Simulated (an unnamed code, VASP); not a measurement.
# Timings for Sr9Ti8O24: r²SCAN

The system is a supercell of composition Sr9Ti8O24. A run at the r²SCAN level (41 atoms, 1×1×1 shifted k mesh) took 4.9 s in the unnamed code, on one NVIDIA GB300 GPU and 8 threads of an Arm Neoverse V2.

Cell: 41 atoms, edges of 7.783 Å, angles of 90°, 11.50 Å³ per atom. Single point with forces, populations and analysis of states, computed with the unnamed code. Settings: plane waves to 500 eV with PAW; a 1×1×1 shifted k mesh; no spin polarisation; symmetry off. r²SCAN took 4.9 s on one NVIDIA GB300 GPU and 8 threads of an Arm Neoverse V2. Result: gap 0.06 eV, largest force 0.089 eV/Å.

The cell is the same as above. Single point with forces and stress, computed with VASP 6.6.1. Settings: plane waves to 520 eV with PAW (O, Sr_sv, Ti_sv); a 1×1×1 shifted k mesh; no spin polarisation; symmetry off; PBEsol with 1 MPI rank on an AMD EPYC 7R43 (Zen 3). Result: gap 0.07 eV, pressure 9.5 GPa, largest force 0.086 eV/Å.

A busy host probably lengthened the run of PBEsol.

The r²SCAN run was launched with `dft run in.yaml --threads 8 --pin off --max-ram 118750MiB --runs-dir r --events-out ev --progress --plain --backend cuda --devices 0,`.

Times are wall-clock times, each measured once on a shared host, where other jobs can slow it. Other jobs may have used the GPU too. The unnamed code was a development build of December 2026, and later builds may differ in speed. Gaps lie between the cell's highest filled and lowest empty level on the k mesh. The 1×1×1 mesh is coarse, and a denser one would cost more. The results hold for the settings shown, and need not be converged.
